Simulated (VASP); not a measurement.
# What PBE and HSE06 cost for ZnSi63

The system is a supercell of composition ZnSi63 with a charge of −2 per cell. A run at the HSE06 level (64 atoms, 1×1×1 k mesh) took 5.4 min in VASP, on one NVIDIA H100 GPU and 1 MPI rank on an AMD EPYC 7R13 (Zen 3). Every run below took under ten minutes.

Cell: 64 atoms, edges of 10.862 Å, angles of 90°, 20.02 Å³ per atom. Single points with forces and stress, computed with VASP 6.6.1. Settings: plane waves to 400 eV with PAW (Si, Zn); a 1×1×1 k mesh; no spin polarisation.
- PBE: 2.9 min with 1 MPI rank on an AMD EPYC 7R13 (Zen 3); largest force 0.021 eV/Å
- HSE06 (PRECFOCK = Fast; also field gradients): 5.4 min on one NVIDIA H100 GPU and 1 MPI rank on an AMD EPYC 7R13 (Zen 3); largest force 0.152 eV/Å

No cost ratio is given, since the runs differ in hardware and settings. The time of HSE06 includes a first step with PBE, which took 34 s. A busy host probably lengthened the run of HSE06.

Each step of the HSE06 run was launched with `mpirun -np 1 vasp_std > vasp.out`.

Times are wall-clock times, each measured once on a host shared with other jobs, which makes it rough. Other jobs may have used the GPU too. The results hold for the settings shown, and need not be converged.
